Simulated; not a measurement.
# The cost of calculations on CH4CuFSi

CH4CuFSi has 8 atoms, and is taken here as neutral and with spin multiplicity 1. A run at the CCSD(T)/def2-SVP level (97 basis functions) finished in 38 s, on 1 thread of an Intel Xeon at 2.5 GHz (Skylake/Cascade Lake). Every run below took under a minute.

Neighbour distances include: Cu–Si 2.98 Å, Cu–C 1.91 Å, Si–F 1.64 Å, Si–C 1.84 Å. Single points, run with an electronic-structure code. Each one ran with 1 thread of an Intel Xeon at 2.5 GHz (Skylake/Cascade Lake).

| Method | Basis | Energy (hartree) | Correlation energy (hartree) | HOMO–LUMO gap (eV) | Dipole (D) | Wall time | Notes |
| --- | --- | --- | --- | --- | --- | --- | --- |
| PBE0 | def2-TZVPD (204 functions) | −2069.98104 | – | 4.63 | 4.81 | 27 s | also forces |
| MP2 | def2-TZVPP (224 functions) | −2069.04350 | −1.42504 | – | – | 22 s | 12 frozen orbitals |
| CCSD(T) | def2-SVP (97 functions) | −2067.94162 | −0.83538 | – | – | 38 s | 12 frozen orbitals |

No ratio to PBE0/def2-TZVPD is drawn for MP2/def2-TZVPP or CCSD(T)/def2-SVP, since the runs differ in settings.

The CCSD(T)/def2-SVP run was launched with `dft run input.yaml --threads 1 --pin off --max-ram 2610MiB --events-out events.jsonl --progress --plain --runs-dir runs`.

Each time is the wall time of a single run on a host shared with other jobs, which makes it rough. The times of the program are those of a development build of December 2026. Unless noted, its times include a search for a lower state from other starts. Results belong to these settings; their convergence is not shown here.
